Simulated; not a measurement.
# Ti2Al at 2 levels of theory: results, times and hardware

The system is a crystal of composition Ti2Al. A run at the r²SCAN level (3 atoms, 16×16×16 k mesh) needed 16 s, on 1 thread of an Intel Xeon 6975P-C (Granite Rapids). Every run below took under a minute.

Starting cell: 3 atoms, space group Fmmm, edges of 6.687, 6.497 and 2.657 Å, angles of 82.4°, 74.4° and 23.2°, 13.91 Å³ per atom. Relaxation of cell and atoms, run with an electronic-structure code. Settings: plane waves to 420 eV with PAW; an 8×8×8 k mesh; no spin polarisation. PBE took 32 s on 1 thread of an Intel Xeon 6975P-C (Granite Rapids). Result: relaxed volume 16.75 Å³/atom, no gap.

Another cell: 3 atoms, space group I4/mmm, edges of 5.434 Å, angles of 145.9°, 145.9° and 49°, 16.76 Å³ per atom. Single point with forces and stress, run with an electronic-structure code. Settings: plane waves to 500 eV with PAW; a 16×16×16 k mesh; no spin polarisation. r²SCAN took 16 s on 1 thread of an Intel Xeon 6975P-C (Granite Rapids). Result: no gap, pressure −1.4 GPa, largest force 0.013 eV/Å.

The r²SCAN run was launched with `dft run input.yaml --threads 1 --pin off --max-ram 2560MiB --backend cpu --events-out ev --progress --plain --runs-dir out`.

Times are wall-clock times, each measured once on a host shared with other jobs, which makes it rough. The program was a development build of December 2026, and later builds may differ in speed. The results hold for the settings shown, and need not be converged.
